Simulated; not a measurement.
# C4H2FNO3 at 3 levels of theory: results, times and hardware

C4H2FNO3 (SMILES O=C(O)c1cnc(F)o1) has 11 atoms, and is taken here as neutral and with spin multiplicity 1. A run at the CCSD(T)/def2-SVP level (136 basis functions) finished in 38 s, on 4 threads of an Arm Neoverse V1. Every run below took under a minute.

Neighbour distances include: C–F 1.31 Å, C–O 1.22 to 1.39 Å, C–N 1.30 to 1.38 Å, C–C 1.38 to 1.47 Å. Single points, run with an electronic-structure code. Hardware for each run: 4 threads of an Arm Neoverse V1.

| Method | Basis | Energy (hartree) | Correlation energy (hartree) | Wall time | Notes |
| --- | --- | --- | --- | --- | --- |
| MP2 | def2-TZVPP (307 functions) | −533.06102 | −1.74448 | 9.3 s | 9 frozen orbitals |
| CCSD(T) | def2-SVP (136 functions) | −532.14114 | −1.46046 | 38 s | 9 frozen orbitals |

No ratio is drawn from the two times, since the runs differ in settings.

Another geometry was used too. Neighbour distances include: C–F 1.30 Å, C–O 1.20 to 1.37 Å, C–N 1.29 to 1.36 Å, C–C 1.37 to 1.47 Å. Single point, run with an electronic-structure code. Settings: def2-SVP (136 functions); no search from other starts. r²SCAN-D4 took 1.6 s on 4 threads of an Arm Neoverse V1. Result: energy −533.22822 hartree.

The CCSD(T)/def2-SVP run was launched with `dft run input.yaml --threads 4 --pin off --max-ram 7830MiB --events-out events.jsonl --progress --plain --runs-dir runs`.

Times are wall-clock times, each measured once on a host shared with other jobs, which makes it rough. The program was a development build of December 2026, and later builds may differ in speed. Unless noted, its times include a search for a lower state from other starts. Results belong to these settings; their convergence is not shown here.
